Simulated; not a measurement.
# Timings for Zn48NO47: PBE, HSE06 and more

The system is a supercell of composition Zn48NO47. A run at the HSE06 level (96 atoms, 1×1×1 shifted k mesh) finished in 2.6 min, on one NVIDIA GB300 GPU and 8 threads of an Arm Neoverse V2. Every run below took under five minutes.

Cell: 96 atoms, edges of 9.690, 11.189 and 10.429 Å, angles of 90°, 11.78 Å³ per atom. Single points with forces, populations and analysis of states, run with an electronic-structure code. Settings: a 1×1×1 shifted k mesh; spin-polarised; symmetry off.

| Method | Basis | Gap (eV) | Largest force (eV/Å) | Net moment (μB) | Wall time | Hardware |
| --- | --- | --- | --- | --- | --- | --- |
| LDA | PAW, 420 eV | 0.10 | 0.033 | 1.00 | 19 s | 1 × NVIDIA H100 + 4 threads, AMD EPYC 7R13 (Zen 3) |
| PBE | PAW, 420 eV | 0.16 | 0.035 | 1.00 | 14 s | 1 × NVIDIA H100 + 4 threads, AMD EPYC 7R13 (Zen 3) |
| r²SCAN | PAW, 500 eV | 0.41 | 0.313 | 1.00 | 26 s | 1 × NVIDIA H100 + 4 threads, AMD EPYC 7R13 (Zen 3) |
| HSE06 | PAW, 420 eV | 1.44 | 0.811 | 1.00 | 2.6 min | 1 × NVIDIA GB300 + 8 threads, Arm Neoverse V2 |
| PBE0 | PAW, 420 eV | 2.21 | 0.839 | 1.00 | 3.2 min | 1 × NVIDIA H100 + 4 threads, AMD EPYC 7R13 (Zen 3) |

No ratio to PBE is drawn for r²SCAN, HSE06 or PBE0, because of different hardware or settings or searches for a lower state. The gap is 1.28 eV wider with HSE06 than with PBE.

The HSE06 run was launched with `dft run in.yaml --threads 8 --pin off --max-ram 118750MiB --runs-dir r --events-out ev --progress --plain --backend cuda --devices 0,`.

Times are wall-clock times, each measured once on a shared host, where other jobs can slow it. Other jobs may have used the GPU too. The times of the program are those of a development build of December 2026. With spin, its times can include a search for a lower state. Gaps lie between the cell's highest filled and lowest empty level on the k mesh. The results hold for the settings shown, and need not be converged.
